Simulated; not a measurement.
# Timings for AlBSnSiH2: HF and r²SCAN

AlBSnSiH2 has 6 atoms, and is taken here as neutral and with spin multiplicity 1. A run at the r²SCAN-D4/def2-SVP level (86 basis functions) needed 1.6 s, on 1 thread of an Intel Xeon 6975P-C (Granite Rapids). Every run below took under ten seconds.

Neighbour distances include: Sn–Si 3.03 Å, B–Sn 2.25 Å, Al–Si 2.45 Å, B–Si 1.87 Å. No bond of normal length joins AlBSnSiH and H, which come within 2.18 Å. Single points, run with an electronic-structure code. Each run used 1 thread of an Intel Xeon 6975P-C (Granite Rapids).

| Method | Basis | Energy (hartree) | HOMO–LUMO gap (eV) | Wall time | Notes |
| --- | --- | --- | --- | --- | --- |
| r²SCAN-D4 | def2-SVP (86 functions) | −772.00270 | 1.50 | 1.6 s | no search from other starts; core potential |
| HF | STO-3G (52 functions) | −6513.20723 | – | 0.99 s |  |

No cost ratio is given, since the runs differ in settings.

The r²SCAN-D4/def2-SVP run was launched with `dft run input.yaml --threads 1 --pin off --max-ram 2610MiB --events-out events.jsonl --progress --plain --runs-dir runs`.

Times are wall-clock times, each measured once on a host shared with other jobs, which makes it rough. The times of the program are those of a development build of December 2026. Unless noted, its times include a search for a lower state from other starts. The results hold for the settings shown, and need not be converged.
